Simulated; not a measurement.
# The cost of calculations on C2H7AlBClO

C2H7AlBClO has 13 atoms, and is taken here as neutral and with spin multiplicity 1. A run at the CCSD(T)/def2-TZVPP level (306 basis functions) took 6.0 s, on one NVIDIA H100 GPU and 2 threads of an AMD EPYC 7R13 (Zen 3). Every run below took under ten seconds.

Neighbour distances include: Al–Cl 2.56 Å, B–Cl 1.87 Å, Al–C 2.03 Å, Al–B 2.53 Å. Single points, run with an electronic-structure code. Hardware for each run: one NVIDIA H100 GPU and 2 threads of an AMD EPYC 7R13 (Zen 3).

| Method | Basis | Energy (hartree) | Correlation energy (hartree) | HOMO–LUMO gap (eV) | Dipole (D) | Wall time | Notes |
| --- | --- | --- | --- | --- | --- | --- | --- |
| PBE-D4 | def2-TZVPP (306 functions) | −882.76997 | – | 4.74 | 1.80 | 2.6 s | also forces |
| r²SCAN-D4 | def2-TZVPP (306 functions) | −883.16568 | – | 5.29 | 1.83 | 3.1 s | also forces |
| B3LYP-D4 | def2-TZVPP (306 functions) | −883.38688 | – | 6.34 | 1.75 | 3.7 s | also forces |
| PBE0-D4 | def2-TZVPP (306 functions) | −882.85139 | – | 6.73 | – | 2.6 s |  |
| ωB97X-V | def2-TZVPP (306 functions) | −883.16214 | – | 10.98 | – | 5.5 s |  |
| B2PLYP | def2-TZVPP (306 functions) | −882.92292 | – | – | – | 2.5 s | 14 frozen orbitals |
| MP2 | def2-QZVPP (578 functions) | −882.02985 | −1.03535 | – | – | 4.3 s | 14 frozen orbitals |
| CCSD(T) | def2-TZVPP (306 functions) | −882.02451 | −1.05811 | – | – | 6.0 s | 14 frozen orbitals |

No ratio to PBE-D4/def2-TZVPP is drawn for the higher levels, because of different settings or a GPU on a shared host. A busy host probably lengthened these runs.

The CCSD(T)/def2-TZVPP run was launched with `dft run in.yaml --threads 2 --pin off --events-out ev --progress --plain --max-ram 22528MiB --backend cuda --devices 0, --max-vram 18GiB`.

Each time is the wall time of a single run on a shared host, where other jobs can slow it. Other jobs may have used the GPU too. The times of the program are those of a development build of December 2026. Unless noted, its times include a search for a lower state from other starts. The results hold for the settings shown, and need not be converged.
